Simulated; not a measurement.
# GeSiH2ICl at 2 levels of theory: results, times and hardware

GeSiH2ICl (SMILES [I][GeH]1[SiH-][Cl+]1) has 6 atoms, and is taken here as neutral and with spin multiplicity 1. A run at the r²SCAN-D4/def2-SVP level (104 basis functions) needed 2.2 s, on 2 threads of an Arm Neoverse V2. Every run below took under ten seconds.

Neighbour distances include: Ge–I 2.55 Å, Ge–Cl 2.62 Å, Ge–Si 2.51 Å, Si–Cl 2.20 Å. Single points, run with an electronic-structure code. Each one ran with 2 threads of an Arm Neoverse V2.

| Method | Basis | Energy (hartree) | Wall time | Notes |
| --- | --- | --- | --- | --- |
| r²SCAN-D4 | def2-SVP (104 functions) | −3125.18204 | 2.2 s | no search from other starts; core potential |
| HF | STO-3G (65 functions) | −9643.81274 | 0.56 s |  |

No ratio is drawn from the two times, since the runs differ in settings.

The r²SCAN-D4/def2-SVP run was launched with `dft run input.yaml --threads 2 --pin off --max-ram 4350MiB --events-out events.jsonl --progress --plain --runs-dir runs`.

Each time is the wall time of a single run on a host shared with other jobs, which makes it rough. The program was a development build of December 2026, and later builds may differ in speed. Unless noted, its times include a search for a lower state from other starts. Results belong to these settings; their convergence is not shown here.
